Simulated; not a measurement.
What PBE and CCSD(T) cost for SiH2I

SiH2I (SMILES [SiH2+]I) has 4 atoms, and is taken here with a charge of +1 and with spin multiplicity 1. A run at the CCSD(T)/def2-TZVPP level (120 basis functions) needed 3.3 s, on 2 threads of an Arm Neoverse V1.

Neighbour distances: Si–I 2.30 Å, Si–H 1.47 Å. Single points, run with an electronic-structure code. Settings: def2-TZVPP (120 functions); core potential. Each run used 2 threads of an Arm Neoverse V1.

Method     Energy (hartree)  Correlation energy (hartree)  HOMO–LUMO gap (eV)  Wall time  Notes
PBE-D4     −587.95300        –                             –                   0.80 s
r²SCAN-D4  −588.20084        –                             –                   1.8 s
B3LYP-D4   −588.23592        –                             –                   1.1 s
PBE0-D4    −588.00476        –                             4.71                1.1 s
ωB97M-V    −588.06877        –                             –                   3.9 s
CCSD(T)    −587.09561        −0.59865                      –                   3.3 s      9 frozen orbitals

At the same numerical settings on the same kind of machine, ωB97M-V took about 2.1 times as long as r²SCAN-D4, and CCSD(T) about 1.8 times.

The CCSD(T) run was launched with:
    dft run in.yaml --threads 2 --pin off --events-out ev --progress --plain --max-ram 4352MiB

Times are wall-clock times, each measured once on a host shared with other jobs, which makes it rough. The times of the program are those of a development build of December 2026. Unless noted, its times include a search for a lower state from other starts. The results hold for the settings shown, and need not be converged.
